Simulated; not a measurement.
# What LDA and CCSD(T) cost for C2H5OSi2

C2H5OSi2 (SMILES O[SiH2]C#C[SiH2]) has 10 atoms, and is taken here as neutral and with spin multiplicity 2. A run at the CCSD(T)/def2-TZVPP level (247 basis functions) finished in 27 min, on 4 threads of an Arm Neoverse V1.

Neighbour distances include: Si–O 1.64 Å, Si–C 1.80 to 1.83 Å, C–C 1.22 Å, Si–H 1.48 Å. Single points, computed with an electronic-structure code. Settings: unrestricted. Each run used 4 threads of an Arm Neoverse V1.

| Method | Basis | Energy (hartree) | Correlation energy (hartree) | Dipole (D) | Wall time | Notes |
| --- | --- | --- | --- | --- | --- | --- |
| LDA | def2-TZVPP (247 functions) | −729.85500 | – | – | 2.1 s |  |
| revPBE-D4 | def2-TZVPP (247 functions) | −733.31512 | – | – | 3.8 s |  |
| B97M-V | def2-TZVPP (247 functions) | −733.29180 | – | – | 16 s |  |
| r²SCAN-D4 | def2-TZVPP (247 functions) | −733.32728 | – | 1.34 | 9.5 s | also forces |
| HSE06-D4 | def2-TZVPP (247 functions) | −733.01961 | – | – | 7.5 s |  |
| PBE0-D4 | def2-TZVPP (247 functions) | −733.04097 | – | – | 7.5 s |  |
| ωB97X-V | def2-TZVPP (247 functions) | −733.31258 | – | – | 17 s |  |
| B2PLYP | def2-TZVPP (247 functions) | −733.10564 | – | – | 9.5 s | 13 frozen orbitals |
| MP2 | def2-QZVPP (461 functions) | −732.26357 | −0.80163 | – | 65 s | 13 frozen orbitals |
| RPA@PBE | def2-TZVPP (247 functions) | −732.64636 | −1.27704 | – | 8.0 s | 13 frozen orbitals |
| CCSD(T) | def2-TZVPP (247 functions) | −732.26638 | −0.82928 | – | 27 min | 13 frozen orbitals |

No ratio to LDA/def2-TZVPP is drawn for the higher levels, because of different settings or searches for a lower state.

The CCSD(T)/def2-TZVPP run was launched with `dft run in.yaml --threads 4 --pin off --events-out ev --progress --plain --max-ram 10444MiB`.

Times are wall-clock times, each measured once on a host shared with other jobs, which makes it rough. The times of the program are those of a development build of December 2026. Unless noted, its times include a search for a lower state from other starts. The results hold for the settings shown, and need not be converged.
